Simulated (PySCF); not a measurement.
# CH5FGeO: results and run times by method

CH5FGeO (SMILES C[O][GeH2][F]) has 9 atoms, and is taken here as neutral and with spin multiplicity 1. A TDDFT calculation at the PBE0/def2-SVPD level (144 basis functions) needed 13 s in PySCF, on 1 thread of an Arm Neoverse V1.

Neighbour distances include: Ge–F 1.73 Å, Ge–O 1.76 Å, C–O 1.40 Å, Ge–H 1.54 Å. TDDFT calculation with polarisability, computed with PySCF 2.14.0 (with in-house routines). Settings: def2-SVPD (144 functions); density fitting; continuum solvent, acetonitrile. CAM-B3LYP (6 singlets) took 6.4 s on 1 thread of an AMD EPYC 9R45 (Zen 5). Result: lowest singlet excitation 7.00 eV, HOMO–LUMO gap 10.45 eV.

Another geometry was used too. Neighbour distances include: Ge–F 1.72 Å, Ge–O 1.73 Å, C–O 1.41 Å, Ge–H 1.50 Å. TDDFT calculation with polarisability, run with PySCF 2.14.0 (with in-house routines). Settings: def2-SVPD (144 functions); density fitting. PBE0 (6 singlets and 2 triplets) took 13 s on 1 thread of an Arm Neoverse V1. Result: lowest singlet excitation 6.55 eV, HOMO–LUMO gap 8.05 eV.

Each time is the wall time of a single run on a shared host, where other jobs can slow it. The results hold for the settings shown, and need not be converged.
